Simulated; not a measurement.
# What PBE and MP2 cost for Si3O3

Si3O3 has 6 atoms, and is taken here as neutral and with spin multiplicity 5, which need not be its ground state. A run at the MP2/def2-TZVP level (204 basis functions) took 6.0 s, on 4 threads of an Arm Neoverse V1, building on an earlier run.

Neighbour distances: Si–O 1.69 Å. Single points, computed with an electronic-structure code. Settings: unrestricted; no search from other starts. Hardware for each run: 4 threads of an Arm Neoverse V1.

| Method | Basis | Energy (hartree) | Correlation energy (hartree) | Wall time | Notes |
| --- | --- | --- | --- | --- | --- |
| PBE-D4 | def2-TZVP (204 functions) | −1093.64049 | – | 3.7 s | started from an earlier run |
| r²SCAN-D4 | def2-TZVP (204 functions) | −1094.11694 | – | 23 s | started from an earlier run |
| HF | def2-TZVP (204 functions) | −1091.57523 | – | 9.0 s | started from an earlier run |
| B3LYP-D4 | 6-31G (66 functions) | −1093.97739 | – | 1.7 s |  |
| PBE0-D4 | def2-TZVP (204 functions) | −1093.68507 | – | 15 s | started from an earlier run |
| PBE-QIDH | def2-TZVP (204 functions) | −1093.37658 | – | 13 s | 18 frozen orbitals; started from an earlier run |
| MP2 | def2-TZVP (204 functions) | −1092.49082 | −0.91558 | 6.0 s | 18 frozen orbitals; started from an earlier run |

No ratio to PBE-D4/def2-TZVP is drawn for the higher levels, because of different settings or a start from an earlier run.

The MP2/def2-TZVP run was launched with `dft run in.yaml --threads 4 --pin off --events-out ev --progress --plain --max-ram 4787MiB`.

Each time is the wall time of a single run on a shared host, where other jobs can slow it. The program was a development build of December 2026, and later builds may differ in speed. Results belong to these settings; their convergence is not shown here.
